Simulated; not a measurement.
# The cost of calculations on Sn3Si

The system is a periodic cell of composition Sn3Si. A run at the r²SCAN level (64 atoms, 1×1×1 shifted k mesh) took 5.7 s, on one NVIDIA GB200 GPU and 8 threads of an Arm Neoverse V2. Every run below took under ten seconds.

Cell: 64 atoms, space group P1, edges of 12.496 Å, angles of 90°, 30.49 Å³ per atom. Single point with forces, populations and analysis of states, run with an electronic-structure code. Settings: plane waves to 500 eV with PAW; a 1×1×1 shifted k mesh; no spin polarisation; symmetry off. r²SCAN took 5.7 s on one NVIDIA GB200 GPU and 8 threads of an Arm Neoverse V2. Result: gap 0.39 eV, largest force 0.116 eV/Å.

Starting cell: 64 atoms, space group P1, edges of 12.526 Å, angles of 90°, 30.71 Å³ per atom. Relaxation of the atoms and part of the cell, computed with an electronic-structure code. Further output: populations. Settings: plane waves to 420 eV with PAW; a 1×1×1 shifted k mesh; no spin polarisation; symmetry off. PBEsol took 7.6 s on one NVIDIA GB200 GPU and 8 threads of an Arm Neoverse V2. Result: relaxed volume 30.49 Å³/atom, gap 0.14 eV.

The r²SCAN run was launched with `dft run in.yaml --threads 8 --pin off --max-ram 118750MiB --runs-dir r --events-out ev --progress --plain --backend cuda --devices 0, --max-vram 170GiB`.

Times are wall-clock times, each measured once on a host shared with other jobs, which makes it rough. Other jobs may have used the GPU too. The program was a development build of December 2026, and later builds may differ in speed. Gaps are read on the k mesh, which can miss the band edges. Results belong to these settings; their convergence is not shown here.
